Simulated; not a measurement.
# How long does CCSD(T) take for C3H8BNO2?

C3H8BNO2 (SMILES NB1OCCCO1) has 15 atoms, and is taken here as neutral and with spin multiplicity 1. A run at the CCSD(T)/def2-SVP level (138 basis functions) finished in 7.8 s, on 4 threads of an AMD EPYC 9R45 (Zen 5). Every run below took under ten seconds.

Neighbour distances include: C–O 1.41 Å, B–O 1.38 Å, C–C 1.52 Å, B–N 1.41 Å. Single points, computed with an electronic-structure code. Each run used 4 threads of an AMD EPYC 9R45 (Zen 5).
- MP2 (def2-TZVPP, 329 functions; 7 frozen orbitals): 2.6 s; energy −348.68518 hartree, correlation energy −1.27542 hartree
- CCSD(T) (def2-SVP, 138 functions; 7 frozen orbitals): 7.8 s; energy −348.11863 hartree, correlation energy −1.11049 hartree

No ratio is drawn from the two times, since the runs differ in settings.

Another geometry was used too. Neighbour distances include: C–O 1.41 Å, B–O 1.38 Å, C–C 1.53 Å, B–N 1.40 Å. Single point, computed with an electronic-structure code. Settings: def2-SVP (138 functions); no search from other starts. r²SCAN-D4 took 0.58 s on 4 threads of an AMD EPYC 9R45 (Zen 5). Result: energy −348.87067 hartree.

The CCSD(T)/def2-SVP run was launched with `dft run input.yaml --threads 4 --pin off --max-ram 7830MiB --events-out events.jsonl --progress --plain --runs-dir runs`.

Times are wall-clock times, each measured once on a shared host, where other jobs can slow it. The times of the program are those of a development build of December 2026. Unless noted, its times include a search for a lower state from other starts. The results hold for the settings shown, and need not be converged.
